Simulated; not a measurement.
# How long does HSE06 take for B4As3N?

The system is a crystal of composition B4As3N. A run at the HSE06 level (8 atoms, 6×6×6 k mesh) finished in 3.2 min, on 4 threads of an Intel Xeon 6975P-C (Granite Rapids).

Cell: 8 atoms, space group R3m, edges of 10.612 Å, angles of 17.5°, 11.84 Å³ per atom. Single points with forces, stress and bands on a path, run with an electronic-structure code. Settings: no spin polarisation. Each run used 4 threads of an Intel Xeon 6975P-C (Granite Rapids).
- PBE (plane waves to 420 eV with PAW; 10×10×10 mesh; also fields on a grid): 10 s; no gap, pressure 2.3 GPa, largest force 0.136 eV/Å
- r²SCAN (plane waves to 500 eV with PAW; 10×10×10 mesh): 15 s; no gap, pressure 0.0 GPa, largest force 0.028 eV/Å
- HSE06 (plane waves to 420 eV with PAW; 6×6×6 mesh; also fields on a grid): 3.2 min; gap 0.28 eV, pressure −1.7 GPa, largest force 0.150 eV/Å

No ratio to PBE is drawn for r²SCAN or HSE06, since the runs differ in settings.

Starting cell: 8 atoms, space group R3m, edges of 10.669 Å, angles of 17.5°, 12.02 Å³ per atom. Relaxation of cell and atoms, run with an electronic-structure code. Settings: plane waves to 500 eV with PAW; an 8×8×8 k mesh; no spin polarisation. r²SCAN took 35 s on 4 threads of an Intel Xeon 6975P-C (Granite Rapids). Result: relaxed volume 11.84 Å³/atom, no gap.

The HSE06 run was launched with `dft run input.yaml --threads 4 --pin off --max-ram 6451MiB --backend cpu --events-out ev --progress --plain --runs-dir out`.

Each time is the wall time of a single run on a host shared with other jobs, which makes it rough. The times of the program are those of a development build of December 2026. Gaps are read on the k mesh, which can miss the band edges. Results belong to these settings; their convergence is not shown here.
